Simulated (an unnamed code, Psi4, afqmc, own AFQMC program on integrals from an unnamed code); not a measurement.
# BGeH4 at 16 levels of theory: results, times and hardware

BGeH4 has 6 atoms, and is taken here as neutral and with spin multiplicity 2. A run at the CCSD(T)/def2-QZVPP level (266 basis functions) took 13 s in the unnamed code, on one NVIDIA H100 GPU and 1 thread of an AMD EPYC 7R13 (Zen 3).

Neighbour distances: B–Ge 1.97 Å, Ge–H 1.54 Å, B–H 1.19 Å. The geometry need not be a minimum. Single points, run with the unnamed code.

| Method | Basis | Energy (hartree) | Correlation energy (hartree) | Wall time | Hardware | Notes |
| --- | --- | --- | --- | --- | --- | --- |
| PBE | cc-pVDZ (61 functions) | −2103.78072 | – | 1.8 s | 1 thread, Arm Neoverse V1 | unrestricted |
| B97M-V | cc-pVDZ (61 functions) | −2103.76924 | – | 9.5 s | 1 thread, Arm Neoverse V1 | unrestricted |
| r²SCAN | cc-pVDZ (61 functions) | −2104.12051 | – | 5.5 s | 1 thread, Arm Neoverse V1 | unrestricted |
| HF | cc-pVDZ (61 functions) | −2102.28792 | – | 0.96 s | 1 thread, Arm Neoverse V1 | unrestricted |
| B3LYP | cc-pVDZ (61 functions) | −2104.20693 | – | 2.8 s | 1 thread, Arm Neoverse V1 | unrestricted |
| PBE0 | cc-pVDZ (61 functions) | −2103.84993 | – | 2.8 s | 1 thread, Arm Neoverse V1 | unrestricted |
| ωB97M-V | cc-pVDZ (61 functions) | −2104.00264 | – | 11 s | 1 thread, Arm Neoverse V1 | unrestricted |
| B2PLYP | cc-pVDZ (61 functions) | −2103.69127 | – | 3.2 s | 1 thread, Arm Neoverse V1 | 15 frozen orbitals; unrestricted |
| MP2 | cc-pVDZ (61 functions) | −2102.47881 | −0.19352 | 4.7 s | 1 thread, AMD EPYC 7R43 (Zen 3) | 10 frozen orbitals; restricted open-shell; also forces |
| RPA@PBE | cc-pVDZ (61 functions) | −2102.61693 | −0.35639 | 3.0 s | 1 thread, Arm Neoverse V1 | 15 frozen orbitals; unrestricted |
| SC-NEVPT2(3,3) | cc-pVDZ (61 functions) | −2102.45706 | – | 4.5 s | 1 thread, Arm Neoverse V1 | frozen core; restricted open-shell |
| CCSD(T) | cc-pVDZ (61 functions) | −2102.50193 | −0.21401 | 2.7 s | 1 thread, Arm Neoverse V1 | 15 frozen orbitals; unrestricted |
| CCSD(T) | def2-QZVPP (266 functions) | −2102.63757 | −0.26482 | 13 s | 1 × NVIDIA H100 + 1 thread, AMD EPYC 7R13 (Zen 3) | 15 frozen orbitals; unrestricted |
| CCSDT(Q) | cc-pVDZ (61 functions) | −2102.50323 | −0.21530 | 60 s | 1 thread, Arm Neoverse V1 | 15 frozen orbitals; unrestricted |

No ratio to PBE/cc-pVDZ is drawn for the higher levels, because of different hardware or settings or searches for a lower state. CCSDT(Q)/cc-pVDZ lies 1.30 millihartree below CCSD(T)/cc-pVDZ.

The geometry is the same as above. Single points, run with afqmc (an in-house AFQMC program). Settings: 6-31G (44 functions); unrestricted; 11 correlated electrons; integrals made beforehand.

| Method | Energy (hartree) | Hardware | Notes |
| --- | --- | --- | --- |
| AFQMC/HF | −2102.08940 | 1 thread, Intel Xeon at 2.5 GHz (Skylake/Cascade Lake) | phaseless, with the HF trial state; statistical error 1.18 millihartree |
| AFQMC/HF | −2102.09226 | 1 × NVIDIA H100 + 2 threads, AMD EPYC 7R13 (Zen 3) | phaseless, with the HF trial state; statistical error 0.82 millihartree |

Another geometry was used too. Neighbour distances: B–Ge 1.92 Å, Ge–H 1.53 Å, B–H 1.17 Å. Single points, run with Psi4 1.11. Settings: unrestricted.

| Method | Basis | Energy (hartree) | Correlation energy (hartree) | Dipole (D) | Hardware | Notes |
| --- | --- | --- | --- | --- | --- | --- |
| PBE | def2-SVPD (90 functions) | −2103.53058 | – | 0.93 | 1 thread, Intel Xeon 6975P-C (Granite Rapids) | also forces |
| M06-L | aug-cc-pVTZ-DK (197 functions) | −2091.24211 | – | 1.10 | 1 thread, Intel Xeon Platinum 8259CL (Cascade Lake) | density fitting; also forces |
| B3LYP | 6-31G* (58 functions) | −2103.95524 | – | 0.61 | 1 thread, Intel Xeon Platinum 8259CL (Cascade Lake) | Cartesian functions; also forces |
| DSD-PBEB95 | def2-TZVP (103 functions) | −2103.50357 | – | – | 1 thread, Intel Xeon Platinum 8488C (Sapphire Rapids) | 10 frozen orbitals; density fitting; density fitting for correlation |
| MP2 | cc-pVDZ (61 functions) | −2102.47407 | −0.19094 | – | 1 thread, Intel Xeon 6975P-C (Granite Rapids) | 10 frozen orbitals |
| CCSD(T) | 6-31G* (54 functions) | −2102.35608 | −0.33655 | – | 1 thread, Intel Xeon 6975P-C (Granite Rapids) | 10 frozen orbitals |

No ratio to PBE/def2-SVPD is drawn for the higher levels, since the runs differ in hardware or settings.

The CCSD(T)/def2-QZVPP run was launched with `dft run in.yaml --threads 1 --pin off --events-out ev --progress --plain --max-ram 24576MiB --backend cuda --devices 0, --max-vram 18GiB`.

Each time is the wall time of a single run on a host shared with other jobs, which makes it rough. Other jobs may have used the GPU too. The times of the unnamed code are those of a development build of December 2026. Unless noted, its times include a search for a lower state from other starts. Results belong to these settings; their convergence is not shown here.
